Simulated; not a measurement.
# The cost of calculations on Al2O3

The system is a periodic cell of composition Al2O3. A run at the HSE06 level (160 atoms, 1×1×1 k mesh) needed 44 s, on one NVIDIA GB200 GPU and 8 threads of an Arm Neoverse V2. Every run below took under a minute.

Cell: 160 atoms, space group C2/m, edges of 11.824, 11.671 and 11.264 Å, angles of 90°, 104.1° and 90°, 9.42 Å³ per atom. Single points with forces, populations and analysis of states, computed with an electronic-structure code. Settings: a 1×1×1 k mesh; no spin polarisation. Each run used one NVIDIA GB200 GPU and 8 threads of an Arm Neoverse V2.

| Method | Basis | Gap (eV) | Largest force (eV/Å) | Wall time |
| --- | --- | --- | --- | --- |
| r²SCAN | PAW, 500 eV | 5.47 | 0.156 | 4.7 s |
| HSE06 | PAW, 420 eV | 6.49 | 0.171 | 44 s |

No ratio is drawn from the two times, since the runs differ in settings.

The HSE06 run was launched with `dft run in.yaml --threads 8 --pin off --max-ram 118750MiB --runs-dir r --events-out ev --progress --plain --backend cuda --devices 0, --max-vram 170GiB`.

Times are wall-clock times, each measured once on a shared host, where other jobs can slow it. Other jobs may have used the GPU too. The program was a development build of December 2026, and later builds may differ in speed. Gaps are read on the k mesh, which can miss the band edges. Results belong to these settings; their convergence is not shown here.
